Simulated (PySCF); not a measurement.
# Timings for C4H8O2Si2: mPW1PW91 and B3LYP

C4H8O2Si2 (SMILES C#C[SiH]1O[SiH2]C(C)O1) has 16 atoms, and is taken here as neutral and with spin multiplicity 1. A run at the B3LYP/def2-SVP level (160 basis functions) took 21 s in PySCF, on 1 thread of an Intel Xeon Platinum 8259CL (Cascade Lake). Every run below took under a minute.

Neighbour distances include: Si–O 1.62 to 1.66 Å, Si–C 1.85 to 1.93 Å, C–O 1.43 Å, C–C 1.20 to 1.52 Å. NMR calculation with field gradients, computed with PySCF 2.14.0 (with in-house routines). Settings: pcSseg-1 (190 functions); density fitting; continuum solvent, acetone. mPW1PW91 took 48 s on 1 thread of an Intel Xeon Platinum 8259CL (Cascade Lake). Result: mean C shielding 116.5 ppm, mean H shielding 28.50 ppm, HOMO–LUMO gap 7.60 eV.

The geometry is the same as above. Single point, run with PySCF 2.14.0 (with in-house routines). Settings: def2-SVP (160 functions); density fitting; continuum solvent, acetone. B3LYP took 21 s on 1 thread of an Intel Xeon Platinum 8259CL (Cascade Lake). Result: energy −886.34739 hartree, HOMO–LUMO gap 7.23 eV, dipole 1.46 D.

Each time is the wall time of a single run on a shared host, where other jobs can slow it. The results hold for the settings shown, and need not be converged.
